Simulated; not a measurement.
C3H8B: results and run times by method

C3H8B has 12 atoms, and is taken here as neutral and with spin multiplicity 2. A run at the r²SCAN-D4/def2-SVP level (96 basis functions) finished in 2.7 s, on 2 threads of an Arm Neoverse V2.

Neighbour distances: C–C 1.49 to 1.52 Å, B–C 1.60 Å, C–H 1.08 Å, B–H 1.19 to 1.20 Å. Single points, computed with an electronic-structure code. Settings: unrestricted. Each one ran with 2 threads of an Arm Neoverse V2.

Method     Basis                    Energy (hartree)  Wall time  Notes
r²SCAN-D4  def2-SVP (96 functions)  −143.64584        2.7 s      no search from other starts
HF         STO-3G (28 functions)    −141.05986        0.16 s

No ratio is drawn from the two times, since the runs differ in settings.

The r²SCAN-D4/def2-SVP run was launched with:
    dft run input.yaml --threads 2 --pin off --max-ram 4350MiB --events-out events.jsonl --progress --plain --runs-dir runs

Each time is the wall time of a single run on a host shared with other jobs, which makes it rough. The times of the program are those of a development build of December 2026. Unless noted, its times include a search for a lower state from other starts. The results hold for the settings shown, and need not be converged.
